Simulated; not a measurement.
How long does CCSD(T) take for CH5FOSiTe?

CH5FOSiTe (SMILES O[SiH2]C(F)[TeH]) has 10 atoms, and is taken here as neutral and with spin multiplicity 1. A run at the CCSD(T)/def2-TZVPP level (255 basis functions) finished in 2.5 min, on 4 threads of an AMD EPYC 9R45 (Zen 5). Every run below took under five minutes.

Neighbour distances include: C–Te 2.16 Å, Si–O 1.64 Å, Si–C 1.89 Å, C–F 1.38 Å. Single points, computed with an electronic-structure code. Settings: core potential. Each run used 4 threads of an AMD EPYC 9R45 (Zen 5).

Method     Basis                       Energy (hartree)  Correlation energy (hartree)  HOMO–LUMO gap (eV)  Dipole (D)  Wall time  Notes
PBE-D4     def2-TZVPP (255 functions)  −773.45001        –                             3.88                1.51        1.7 s      also forces
r²SCAN-D4  def2-TZVPP (255 functions)  −773.80710        –                             4.32                1.54        2.7 s      also forces
B3LYP-D4   def2-TZVPP (255 functions)  −773.95663        –                             5.29                1.59        3.1 s      also forces
PBE0-D4    def2-TZVPP (255 functions)  −773.49865        –                             5.73                –           2.0 s
ωB97X-V    def2-TZVPP (255 functions)  −773.69575        –                             9.96                –           4.7 s
B2PLYP     def2-TZVPP (255 functions)  −773.39207        –                             –                   –           4.1 s      12 frozen orbitals
MP2        def2-QZVPP (473 functions)  −772.64042        −1.47678                      –                   –           15 s       12 frozen orbitals
CCSD(T)    def2-TZVPP (255 functions)  −772.43942        −1.29696                      –                   –           2.5 min    12 frozen orbitals

On like hardware and at like settings, r²SCAN-D4/def2-TZVPP took about 1.6 times as long as PBE-D4/def2-TZVPP, and B3LYP-D4/def2-TZVPP about 1.8 times. No ratio to PBE-D4/def2-TZVPP is drawn for the other higher levels, since the runs differ in settings.

The CCSD(T)/def2-TZVPP run was launched with:
    dft run in.yaml --threads 4 --pin off --events-out ev --progress --plain --max-ram 10444MiB

Each time is the wall time of a single run on a host shared with other jobs, which makes it rough. The times of the program are those of a development build of December 2026. Unless noted, its times include a search for a lower state from other starts. The results hold for the settings shown, and need not be converged.
